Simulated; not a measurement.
# What r²SCAN and CCSD(T) cost for C5H5N3

C5H5N3 (SMILES Cn1cnc(C#N)c1) has 13 atoms, and is taken here as neutral and with spin multiplicity 1. A run at the CCSD(T)/def2-SVP level (137 basis functions) took 24 s, on 4 threads of an Arm Neoverse V2. Every run below took under a minute.

Neighbour distances: C–N 1.16 to 1.44 Å, C–C 1.38 to 1.42 Å, C–H 1.09 to 1.10 Å. Single points, computed with an electronic-structure code. Each one ran with 4 threads of an Arm Neoverse V2.
- MP2 (def2-TZVPP, 318 functions; 8 frozen orbitals): 6.3 s; energy −357.08496 hartree, correlation energy −1.37534 hartree
- CCSD(T) (def2-SVP, 137 functions; 8 frozen orbitals): 24 s; energy −356.52153 hartree, correlation energy −1.21160 hartree

No ratio is drawn from the two times, since the runs differ in settings.

Another geometry was used too. Neighbour distances: C–N 1.15 to 1.44 Å, C–C 1.38 to 1.40 Å, C–H 1.07 to 1.09 Å. Single point, computed with an electronic-structure code. Settings: def2-SVP (137 functions); no search from other starts. r²SCAN-D4 took 3.0 s on 2 threads of an Arm Neoverse V2. Result: energy −357.30483 hartree, HOMO–LUMO gap 5.09 eV.

The CCSD(T)/def2-SVP run was launched with `dft run input.yaml --threads 4 --pin off --max-ram 7830MiB --events-out events.jsonl --progress --plain --runs-dir runs`.

Each time is the wall time of a single run on a host shared with other jobs, which makes it rough. The times of the program are those of a development build of December 2026. Unless noted, its times include a search for a lower state from other starts. The results hold for the settings shown, and need not be converged.
